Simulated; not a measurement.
# VSi63C64: results and run times by method

The system is a supercell of composition VSi63C64 with a charge of +1 per cell. A run at the HSE06 level (128 atoms, 1×1×1 shifted k mesh) took 19 s, on one NVIDIA H100 GPU and 4 threads of an AMD EPYC 7R13 (Zen 3), building on an earlier run.

Cell: 128 atoms, edges of 12.388 Å, angles of 60°, 10.50 Å³ per atom. Single points with forces, run with an electronic-structure code. Settings: no spin polarisation. Hardware for each run: one NVIDIA H100 GPU and 4 threads of an AMD EPYC 7R13 (Zen 3).
- PBE (plane waves to 420 eV with PAW (an earlier set); 2×2×2 shifted mesh; started from an earlier run; also populations and analysis of states): 11 s; gap 1.27 eV, largest force 0.146 eV/Å
- r²SCAN (plane waves to 500 eV with PAW (an earlier set); 2×2×2 shifted mesh): 5.8 s; gap 1.54 eV, largest force 0.146 eV/Å
- HSE06 (plane waves to 420 eV with PAW (an earlier set); 1×1×1 shifted mesh; started from an earlier run; also populations and analysis of states): 19 s; gap 2.48 eV, largest force 0.233 eV/Å

No ratio to PBE is drawn for r²SCAN or HSE06, since the runs differ in settings.

Each time is the wall time of a single run on a shared host, where other jobs can slow it. Other jobs may have used the GPU too. The program was a development build of December 2026, and later builds may differ in speed. Gaps lie between the cell's highest filled and lowest empty level on the k mesh. Results belong to these settings; their convergence is not shown here.
